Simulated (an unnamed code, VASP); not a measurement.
# The cost of calculations on Ga2AsP

The system is a crystal of composition Ga2AsP. A run at the G₀W₀@PBE level (4 atoms, 4×4×4 k mesh) needed 67 s in the unnamed code, on one NVIDIA H100 GPU and 2 threads of an AMD EPYC 7R13 (Zen 3).

Cell: 4 atoms, space group P-4m2, edges of 3.931, 3.931 and 5.553 Å, angles of 90°, 21.46 Å³ per atom. Single points, computed with the unnamed code. Settings: no spin polarisation.

| Method | Basis | k mesh | Gap (eV) | Pressure (GPa) | Largest force (eV/Å) | Wall time | Hardware | Notes |
| --- | --- | --- | --- | --- | --- | --- | --- | --- |
| PBE | PAW, 420 eV | 4×4×4 | 1.08 | 2.7 | 0.052 | 3.2 s | 4 threads, Arm Neoverse N1 | also forces, stress and fields on a grid |
| r²SCAN | PAW, 500 eV | 6×6×4 | 1.56 | 0.0 | 0.001 | 7.6 s | 2 threads, Arm Neoverse V2 | also forces and stress |
| HSE06 | PAW, 420 eV | 4×4×4 | 1.91 | 0.7 | 0.005 | 83 s | 4 threads, Arm Neoverse N1 | also forces, stress, bands on a path and fields on a grid |
| PBE0 | PAW, 420 eV | 4×4×4 | 2.56 | 0.5 | 0.005 | 2.9 min | 2 threads, Arm Neoverse N1 | also forces, stress, bands on a path and fields on a grid |
| G₀W₀@HSE06 | PAW, 420 eV | 4×4×4 | 2.06 | – | – | 61 s | 1 × NVIDIA H100 + 2 threads, AMD EPYC 7R13 (Zen 3) | 470 empty bands; screening to 180 eV; contour deformation |
| G₀W₀@PBE | PAW, 420 eV | 4×4×4 | 1.75 | – | – | 67 s | 1 × NVIDIA H100 + 2 threads, AMD EPYC 7R13 (Zen 3) | 913 empty bands; screening to 260 eV; contour deformation |
| G₀W₀@PBE0 | PAW, 420 eV | 4×4×4 | 2.22 | – | – | 71 s | 1 × NVIDIA H100 + 2 threads, AMD EPYC 7R13 (Zen 3) | 470 empty bands; screening to 180 eV; contour deformation |

No ratio to PBE is drawn for the higher levels, since the runs differ in hardware or settings. The gap is 0.83 eV wider with HSE06 than with PBE. The 2.06 eV of G₀W₀@HSE06 is a quasiparticle gap; its starting point has 1.91 eV.

The cell is the same as above. Single points, run with VASP 6.6.1. Settings: a 4×4×2 k mesh; no spin polarisation.

| Method | Basis | Gap (eV) | Pressure (GPa) | Largest force (eV/Å) | Notes |
| --- | --- | --- | --- | --- | --- |
| PBE | PAW (As, Ga_d, P), 500 eV | 1.08 | 2.8 | 0.067 | also forces and stress |
| r²SCAN | PAW (As, Ga_d, P), 550 eV | 1.55 | 0.1 | 0.022 | also forces, stress and fields on a grid |
| HSE06 | PAW (As, Ga_d, P), 400 eV | 1.92 | 0.3 | 0.002 | also forces and stress |
| G₀W₀@PBE | PAW (As_GW, Ga_d_GW, P_GW), 500 eV | 1.68 | – | – | 340 bands; screening to 140 eV; PRECFOCK = Fast |

The 1.68 eV of G₀W₀@PBE is a quasiparticle gap; its starting point has 1.07 eV. r²SCAN and HSE06 include a first step with PBE.

Starting cell: 8 atoms, space group P-4m2, edges of 3.979, 3.979 and 11.232 Å, angles of 90°, 22.23 Å³ per atom. Relaxation of cell and atoms, run with VASP 6.6.1. Settings: plane waves to 550 eV with PAW (As, Ga_d, P); a 6×6×2 k mesh; no spin polarisation; r²SCAN. Result: relaxed volume 21.46 Å³/atom, gap 1.57 eV.

r²SCAN includes a first relaxation with PBE.

Each step of the r²SCAN (VASP, relaxation) run was launched with `mpirun -np 1 vasp_std > vasp.out`.

Each time is the wall time of a single run on a host shared with other jobs, which makes it rough. Other jobs may have used the GPU too. The unnamed code was a development build of December 2026, and later builds may differ in speed. Gaps are read on the k mesh, which can miss the band edges. The results hold for the settings shown, and need not be converged.
